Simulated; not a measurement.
Timings for C2H5AlSi: LDA, CCSD(T) and more

C2H5AlSi (SMILES C#C[SiH2][AlH2]) has 9 atoms, and is taken here as neutral and with spin multiplicity 1. A run at the CCSD(T)/def2-TZVPP level (216 basis functions) took 1.8 min, on 2 threads of an Arm Neoverse N1.

Neighbour distances include: Al–Si 2.46 Å, Si–C 1.83 Å, C–C 1.21 Å, Si–H 1.49 Å. Single points, run with an electronic-structure code. Each run used 2 threads of an Arm Neoverse N1.

Method     Basis                       Energy (hartree)  Correlation energy (hartree)  HOMO–LUMO gap (eV)  Dipole (D)  Wall time  Notes
LDA        def2-TZVPP (216 functions)  −608.12189        –                             3.26                –           2.7 s
BLYP-D4    def2-TZVPP (216 functions)  −611.08029        –                             3.40                –           4.8 s
B97M-V     def2-TZVPP (216 functions)  −610.97365        –                             3.71                –           23 s
r²SCAN-D4  def2-TZVPP (216 functions)  −610.99232        –                             3.87                0.27        11 s       also forces
HSE06-D4   def2-TZVPP (216 functions)  −610.74466        –                             4.46                –           7.0 s
PBE0-D4    def2-TZVPP (216 functions)  −610.76258        –                             5.22                –           6.5 s
ωB97X-V    def2-TZVPP (216 functions)  −610.98691        –                             9.35                –           17 s
PBE-QIDH   def2-TZVPP (216 functions)  −610.56897        –                             –                   –           12 s       12 frozen orbitals
MP2        def2-QZVPP (404 functions)  −610.02327        −0.53527                      –                   –           40 s       12 frozen orbitals
RPA@PBE    def2-TZVPP (216 functions)  −610.32080        −0.90116                      –                   –           10 s       12 frozen orbitals
CCSD(T)    def2-TZVPP (216 functions)  −610.03932        −0.57038                      –                   –           1.8 min    12 frozen orbitals

On like hardware and at like settings, PBE-QIDH/def2-TZVPP took about 4.3 times as long as LDA/def2-TZVPP, RPA@PBE/def2-TZVPP about 3.7 times and CCSD(T)/def2-TZVPP about 39 times. No ratio to LDA/def2-TZVPP is drawn for r²SCAN-D4/def2-TZVPP or MP2/def2-QZVPP, since the runs differ in settings.

The CCSD(T)/def2-TZVPP run was launched with:
    dft run in.yaml --threads 2 --pin off --events-out ev --progress --plain --max-ram 4352MiB

Times are wall-clock times, each measured once on a host shared with other jobs, which makes it rough. The times of the program are those of a development build of December 2026. Unless noted, its times include a search for a lower state from other starts. The results hold for the settings shown, and need not be converged.
